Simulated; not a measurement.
# CH4FSn at 6 levels of theory: results, times and hardware

CH4FSn has 7 atoms, and is taken here with a charge of +1 and with spin multiplicity 1. A run at the CCSD(T)/def2-TZVPP level (168 basis functions) needed 1.7 min, on 2 threads of an Arm Neoverse N1. Every run below took under five minutes.

Neighbour distances: Sn–C 2.28 Å, C–F 1.24 Å, Sn–H 1.70 Å, H–H 0.76 Å. No bond of normal length joins CH2FSn and H2, which come within 2.36 Å. Single points, computed with an electronic-structure code. Settings: def2-TZVPP (168 functions); core potential. Each run used 2 threads of an Arm Neoverse N1.

| Method | Energy (hartree) | Correlation energy (hartree) | HOMO–LUMO gap (eV) | Wall time | Notes |
| --- | --- | --- | --- | --- | --- |
| PBE-D4 | −354.08792 | – | – | 3.7 s |  |
| r²SCAN-D4 | −354.24624 | – | – | 6.5 s |  |
| B3LYP-D4 | −354.31871 | – | – | 3.8 s |  |
| PBE0-D4 | −354.08936 | – | 3.51 | 3.7 s |  |
| ωB97M-V | −354.12794 | – | – | 13 s |  |
| CCSD(T) | −353.35261 | −0.77183 | – | 1.7 min | 6 frozen orbitals |

On like hardware and at like settings, r²SCAN-D4 took about 1.8 times as long as PBE-D4, ωB97M-V about 3.5 times and CCSD(T) about 27 times.

The CCSD(T) run was launched with `dft run in.yaml --threads 2 --pin off --events-out ev --progress --plain --max-ram 4352MiB`.

Each time is the wall time of a single run on a host shared with other jobs, which makes it rough. The program was a development build of December 2026, and later builds may differ in speed. Unless noted, its times include a search for a lower state from other starts. Results belong to these settings; their convergence is not shown here.
